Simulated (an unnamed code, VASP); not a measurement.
# What r²SCAN cost for CsRb2TiF6

The system is a crystal of composition CsRb2TiF6. A relaxation of cell and atoms at the r²SCAN level (10 atoms, 6×6×6 k mesh) finished in 2.5 min in the unnamed code, on 2 threads of an Arm Neoverse V1, building on an earlier run.

Starting cell: 10 atoms, space group Fm-3m, edges of 6.479 Å, angles of 60°, 19.23 Å³ per atom. Relaxation of cell and atoms, run with the unnamed code. Further output: DOS, Bader charges, populations and fields on a grid. Settings: plane waves to 500 eV with PAW; a 6×6×6 k mesh; no spin polarisation; started from an earlier run. r²SCAN took 2.5 min on 2 threads of an Arm Neoverse V1. Result: relaxed volume 21.01 Å³/atom, no gap.

Another cell: 10 atoms, space group Fm-3m, edges of 6.779 Å, angles of 60°, 22.02 Å³ per atom. Single point with forces, stress and fields on a grid, run with VASP 6.6.1. Settings: plane waves to 520 eV with PAW (Cs_sv, F, Rb_sv, Ti_sv); a 4×4×4 k mesh; no spin polarisation; LDA. Result: no gap, pressure −4.6 GPa, largest force 0.506 eV/Å.

The forces show that the atoms are well away from equilibrium.

The r²SCAN run was launched with `dft run input.yaml --threads 2 --pin off --max-ram 2560MiB --backend cpu --events-out ev --progress --plain --runs-dir out`.

Each time is the wall time of a single run on a shared host, where other jobs can slow it. The unnamed code was a development build of December 2026, and later builds may differ in speed. The results hold for the settings shown, and need not be converged.
